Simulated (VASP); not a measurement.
# Timings for Pt2Al3: LDA, r²SCAN and more

The system is a crystal of composition Pt2Al3. A relaxation of cell and atoms at the r²SCAN level (5 atoms, 12×12×7 k mesh) took 6.4 min in VASP, with 2 MPI ranks on an Intel Xeon 6975P-C (Granite Rapids). Every run below took under ten minutes.

Starting cell: 5 atoms, space group P-3m1, edges of 4.207, 4.207 and 5.189 Å, angles of 90°, 90° and 120°, 15.91 Å³ per atom. Relaxations of cell and atoms, run with VASP 6.6.1. Settings: plane waves to 600 eV with PAW (Al, Pt); a 12×12×7 k mesh; no spin polarisation. Hardware for each run: 2 MPI ranks on an Intel Xeon 6975P-C (Granite Rapids).
- LDA: 2.9 min; relaxed volume 15.58 Å³/atom, no gap
- PBEsol: 2.0 min; relaxed volume 15.87 Å³/atom, no gap
- r²SCAN: 6.4 min; relaxed volume 15.91 Å³/atom, no gap

No ratio to LDA is drawn for r²SCAN, because of possibly different numbers of steps. The cell relaxes to 15.91 Å³ per atom with r²SCAN, against 15.58 with LDA. A busy host probably lengthened the run of r²SCAN.

The r²SCAN run was launched with `mpirun -np 2 vasp_std > vasp.out`.

Times are wall-clock times, each measured once on a shared host, where other jobs can slow it. The results hold for the settings shown, and need not be converged.
